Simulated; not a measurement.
# How long does r²SCAN take for CH4NNaO?

CH4NNaO has 8 atoms, and is taken here as neutral and with spin multiplicity 1. A run at the r²SCAN-D4/def2-SVP level (77 basis functions) finished in 2.4 s, on 1 thread of an Arm Neoverse V1. Every run below took under ten seconds.

Neighbour distances include: Na–N 2.40 Å, C–O 1.30 Å, C–N 1.26 Å, Na–H 1.60 to 2.41 Å. Single points, run with an electronic-structure code. Hardware for each run: 1 thread of an Arm Neoverse V1.

| Method | Basis | Energy (hartree) | Wall time | Notes |
| --- | --- | --- | --- | --- |
| r²SCAN-D4 | def2-SVP (77 functions) | −332.43517 | 2.4 s | no search from other starts |
| HF | STO-3G (28 functions) | −327.03652 | 0.14 s |  |

No cost ratio is given, since the runs differ in settings.

The r²SCAN-D4/def2-SVP run was launched with `dft run input.yaml --threads 1 --pin off --max-ram 2610MiB --events-out events.jsonl --progress --plain --runs-dir runs`.

Times are wall-clock times, each measured once on a host shared with other jobs, which makes it rough. The program was a development build of December 2026, and later builds may differ in speed. Unless noted, its times include a search for a lower state from other starts. The results hold for the settings shown, and need not be converged.
